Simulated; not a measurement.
# What r²SCAN and CCSD(T) cost for C3H5NS2Si

C3H5NS2Si (SMILES [SiH3]Sc1cncs1) has 12 atoms, and is taken here as neutral and with spin multiplicity 1. A run at the CCSD(T)/def2-SVP level (135 basis functions) finished in 12 s, on 4 threads of an Arm Neoverse V2. Every run below took under a minute.

Neighbour distances include: Si–S 2.17 Å, C–S 1.74 to 1.77 Å, C–N 1.30 to 1.37 Å, C–C 1.38 Å. Single points, run with an electronic-structure code. Each one ran with 4 threads of an Arm Neoverse V2.

| Method | Basis | Energy (hartree) | Correlation energy (hartree) | Wall time | Notes |
| --- | --- | --- | --- | --- | --- |
| MP2 | def2-TZVPP (320 functions) | −1256.19578 | −1.14586 | 6.9 s | 19 frozen orbitals |
| CCSD(T) | def2-SVP (135 functions) | −1255.48294 | −1.00944 | 12 s | 19 frozen orbitals |

No cost ratio is given, since the runs differ in settings.

Another geometry was used too. Neighbour distances include: Si–S 2.16 Å, C–S 1.73 to 1.75 Å, C–N 1.28 to 1.35 Å, C–C 1.36 Å. Single point, run with an electronic-structure code. Settings: def2-SVP (135 functions); no search from other starts. r²SCAN-D4 took 1.9 s on 4 threads of an Arm Neoverse V2. Result: energy −1257.31417 hartree.

The CCSD(T)/def2-SVP run was launched with `dft run input.yaml --threads 4 --pin off --max-ram 7830MiB --events-out events.jsonl --progress --plain --runs-dir runs`.

Each time is the wall time of a single run on a shared host, where other jobs can slow it. The program was a development build of December 2026, and later builds may differ in speed. Unless noted, its times include a search for a lower state from other starts. The results hold for the settings shown, and need not be converged.
